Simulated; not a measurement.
# BSi2 at 10 levels of theory: results, times and hardware

BSi2 has 3 atoms, and is taken here as neutral and with spin multiplicity 2. A run at the CCSD(T)/def2-TZVPP level (115 basis functions) needed 2.9 s, on 4 threads of an Arm Neoverse V1, building on an earlier run. Every run below took under ten seconds.

Neighbour distances: Si–Si 2.39 Å, B–Si 1.84 Å. Single points, run with an electronic-structure code. Settings: unrestricted; no search from other starts. Each one ran with 4 threads of an Arm Neoverse V1.

| Method | Basis | Energy (hartree) | Correlation energy (hartree) | Dipole (D) | Wall time | Notes |
| --- | --- | --- | --- | --- | --- | --- |
| PBE-D4 | def2-TZVP (105 functions) | −603.37942 | – | – | 0.85 s | started from an earlier run |
| B97M-V | def2-TZVP (105 functions) | −603.56686 | – | – | 2.9 s | started from an earlier run |
| r²SCAN-D4 | def2-TZVP (105 functions) | −603.63042 | – | 0.74 | 4.4 s | started from an earlier run; also forces |
| HF | STO-3G (23 functions) | −595.33401 | – | – | 0.15 s |  |
| HSE06-D4 | def2-TZVP (105 functions) | −603.40866 | – | – | 1.5 s | started from an earlier run |
| r²SCANh-D4 | def2-TZVP (105 functions) | −603.62373 | – | – | 4.6 s | started from an earlier run |
| ωB97M-V | def2-TZVP (105 functions) | −603.64973 | – | – | 3.4 s | started from an earlier run |
| MP2 | def2-TZVP (105 functions) | −602.66506 | −0.25806 | – | 0.55 s | 11 frozen orbitals; started from an earlier run |
| RPA@PBE | def2-TZVP (105 functions) | −602.88099 | −0.51793 | – | 1.2 s | 11 frozen orbitals; started from an earlier run |
| CCSD(T) | def2-TZVPP (115 functions) | −602.73462 | −0.32751 | – | 2.9 s | 11 frozen orbitals; started from an earlier run |

No ratio to PBE-D4/def2-TZVP is drawn for the higher levels, because of different settings or a start from an earlier run. ⟨S²⟩ of the unrestricted determinant reaches 1.64, against 0.75 for a pure spin state. The T1 diagnostic reaches 0.086, so coupled cluster is less dependable here than usual.

The CCSD(T)/def2-TZVPP run was launched with `dft run in.yaml --threads 4 --pin off --events-out ev --progress --plain --max-ram 3916MiB`.

Times are wall-clock times, each measured once on a shared host, where other jobs can slow it. The times of the program are those of a development build of December 2026. The results hold for the settings shown, and need not be converged.
